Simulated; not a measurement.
# Timings for C3H7FSi: LDA, CCSD(T) and more

C3H7FSi (SMILES FCC=C[SiH3]) has 12 atoms, and is taken here as neutral and with spin multiplicity 1. A run at the CCSD(T)/def2-TZVPP level (264 basis functions) needed 2.8 min, on 4 threads of an Arm Neoverse V1.

Neighbour distances include: Si–C 1.85 Å, C–F 1.38 Å, C–C 1.33 to 1.49 Å, Si–H 1.49 Å. Single points, run with an electronic-structure code. Each one ran with 4 threads of an Arm Neoverse V1.

| Method | Basis | Energy (hartree) | Correlation energy (hartree) | HOMO–LUMO gap (eV) | Dipole (D) | Wall time | Notes |
| --- | --- | --- | --- | --- | --- | --- | --- |
| LDA | def2-TZVPP (264 functions) | −505.00668 | – | 5.18 | – | 1.3 s |  |
| BLYP-D4 | def2-TZVPP (264 functions) | −507.87409 | – | 5.25 | – | 2.0 s |  |
| B97M-V | def2-TZVPP (264 functions) | −507.82290 | – | 5.72 | – | 9.5 s |  |
| r²SCAN-D4 | def2-TZVPP (264 functions) | −507.78809 | – | 5.66 | 1.65 | 4.7 s | also forces |
| CAM-B3LYP-D4 | def2-TZVPP (264 functions) | −507.85280 | – | 9.86 | – | 3.3 s |  |
| HSE06-D4 | def2-TZVPP (264 functions) | −507.55165 | – | 6.60 | – | 3.0 s |  |
| PBE0-D4 | def2-TZVPP (264 functions) | −507.57014 | – | 7.38 | – | 2.9 s |  |
| B2PLYP | def2-TZVPP (264 functions) | −507.64394 | – | – | – | 5.0 s | 9 frozen orbitals |
| MP2 | def2-QZVPP (508 functions) | −507.07132 | −0.93064 | – | – | 31 s | 9 frozen orbitals |
| RPA@PBE | def2-TZVPP (264 functions) | −507.50756 | −1.44562 | – | – | 5.5 s | 9 frozen orbitals |
| CCSD(T) | def2-TZVPP (264 functions) | −507.07097 | −0.94898 | – | – | 2.8 min | 9 frozen orbitals |

On like hardware and at like settings, B2PLYP/def2-TZVPP took about 3.9 times as long as LDA/def2-TZVPP, RPA@PBE/def2-TZVPP about 4.2 times and CCSD(T)/def2-TZVPP about 130 times. No ratio to LDA/def2-TZVPP is drawn for r²SCAN-D4/def2-TZVPP or MP2/def2-QZVPP, since the runs differ in settings.

The CCSD(T)/def2-TZVPP run was launched with `dft run in.yaml --threads 4 --pin off --events-out ev --progress --plain --max-ram 10444MiB`.

Times are wall-clock times, each measured once on a shared host, where other jobs can slow it. The times of the program are those of a development build of December 2026. Unless noted, its times include a search for a lower state from other starts. The results hold for the settings shown, and need not be converged.
